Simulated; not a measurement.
How long does r²SCAN take for C3H7O2?

C3H7O2 (SMILES CC(C)([O])O) has 12 atoms, and is taken here as neutral and with spin multiplicity 2. A run at the r²SCAN-D4/def2-SVP level (105 basis functions) finished in 3.6 s, on 2 threads of an Arm Neoverse V1.

Neighbour distances: C–O 1.28 to 1.41 Å, C–C 1.58 Å, O–H 0.97 Å, C–H 1.08 to 1.09 Å. Single points, computed with an electronic-structure code. Settings: unrestricted. Each run used 2 threads of an Arm Neoverse V1.

Method     Basis                     Energy (hartree)  Wall time  Notes
r²SCAN-D4  def2-SVP (105 functions)  −268.56698        3.6 s      no search from other starts
HF         STO-3G (32 functions)     −263.93658        0.42 s

No ratio is drawn from the two times, since the runs differ in settings.

The r²SCAN-D4/def2-SVP run was launched with:
    dft run input.yaml --threads 2 --pin off --max-ram 4350MiB --events-out events.jsonl --progress --plain --runs-dir runs

Each time is the wall time of a single run on a shared host, where other jobs can slow it. The times of the program are those of a development build of December 2026. Unless noted, its times include a search for a lower state from other starts. The results hold for the settings shown, and need not be converged.
